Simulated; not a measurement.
# SnHBrF: results and run times by method

SnHBrF (SMILES [F][SnH+][Br]) has 4 atoms, and is taken here with a charge of +1 and with spin multiplicity 1. A run at the B2GP-PLYP/def2-TZVPD level (162 basis functions) took 4.3 s, on 4 threads of an Intel Xeon Platinum 8259CL (Cascade Lake). Every run below took under five minutes.

Neighbour distances at the start: Sn–Br 2.41 Å, Sn–F 1.92 Å, Sn–H 1.71 Å. Geometry optimisation, computed with an electronic-structure code. Settings: def2-TZVP (135 functions); core potential. ωB97M-V took 3.2 min on 1 thread of an Arm Neoverse N1. Result: energy −2888.46996 hartree.

Another geometry was used too. Neighbour distances: Sn–Br 2.48 Å, Sn–F 1.92 Å, Sn–H 1.74 Å. Single point, computed with an electronic-structure code. Settings: def2-TZVPD (162 functions); scalar-relativistic; core potential. B2GP-PLYP (14 frozen orbitals) took 4.3 s on 4 threads of an Intel Xeon Platinum 8259CL (Cascade Lake). Result: energy −2912.62619 hartree.

The B2GP-PLYP/def2-TZVPD run was launched with `dft run in.yaml --threads 4 --pin off --events-out ev --progress --plain --max-ram 10444MiB`.

Each time is the wall time of a single run on a shared host, where other jobs can slow it. The times of the program are those of a development build of December 2026. Unless noted, its times include a search for a lower state from other starts. Results belong to these settings; their convergence is not shown here.
